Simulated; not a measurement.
# C5H6BBr: results and run times by method

C5H6BBr (SMILES C=C1C=C(BBr)C1) has 13 atoms, and is taken here as neutral and with spin multiplicity 1. A run at the CCSD(T)/def2-SVP level (146 basis functions) took 38 s, on 4 threads of an Arm Neoverse V2. Every run below took under a minute.

Neighbour distances include: B–Br 1.93 Å, C–C 1.34 to 1.54 Å, B–C 1.53 Å, C–H 1.09 to 1.10 Å. Single points, computed with an electronic-structure code. Each one ran with 4 threads of an Arm Neoverse V2.
- MP2 (def2-TZVPP, 318 functions; 15 frozen orbitals): 11 s; energy −2791.13612 hartree, correlation energy −1.16348 hartree
- CCSD(T) (def2-SVP, 146 functions; 15 frozen orbitals): 38 s; energy −2790.47519 hartree, correlation energy −1.05320 hartree

No ratio is drawn from the two times, since the runs differ in settings.

Another geometry was used too. Neighbour distances include: B–Br 1.88 Å, C–C 1.32 to 1.53 Å, B–C 1.52 Å, C–H 1.08 to 1.09 Å. Single point, computed with an electronic-structure code. Settings: def2-SVP (146 functions); no search from other starts. r²SCAN-D4 took 2.0 s on 4 threads of an Arm Neoverse V2. Result: energy −2792.49131 hartree.

The CCSD(T)/def2-SVP run was launched with `dft run input.yaml --threads 4 --pin off --max-ram 7830MiB --events-out events.jsonl --progress --plain --runs-dir runs`.

Each time is the wall time of a single run on a host shared with other jobs, which makes it rough. The times of the program are those of a development build of December 2026. Unless noted, its times include a search for a lower state from other starts. Results belong to these settings; their convergence is not shown here.
